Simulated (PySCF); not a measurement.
C3H6NS: results and run times by method

C3H6NS (SMILES CN(C)[C-]=S) has 11 atoms, and is taken here with a charge of −1 and with spin multiplicity 1. A run at the ωB97X-D3(BJ)/ma-def2-TZVP level (217 basis functions) finished in 11 s in PySCF, on 1 thread of an Arm Neoverse V1. Every run below took under a minute.

Neighbour distances: C–S 1.71 Å, C–N 1.36 to 1.45 Å, C–H 1.10 to 1.11 Å. Single points, run with PySCF 2.14.0 (with in-house routines). Settings: density fitting. Hardware for each run: 1 thread of an Arm Neoverse V1.

Method        Basis                         Energy (hartree)  HOMO–LUMO gap (eV)  Wall time
M06-L         ma-def2-TZVP (217 functions)  −570.88435        1.25                40 s
M06           aug-cc-pVDZ (173 functions)   −570.72520        1.29                8.2 s
ωB97X-D3(BJ)  ma-def2-TZVP (217 functions)  −571.01027        5.63                11 s

No ratio to M06-L/ma-def2-TZVP is drawn for M06/aug-cc-pVDZ or ωB97X-D3(BJ)/ma-def2-TZVP, since the runs differ in settings. The highest filled level lies above zero in at least one run, where the extra charge is then held only by the finite basis.

Each time is the wall time of a single run on a shared host, where other jobs can slow it. Results belong to these settings; their convergence is not shown here.
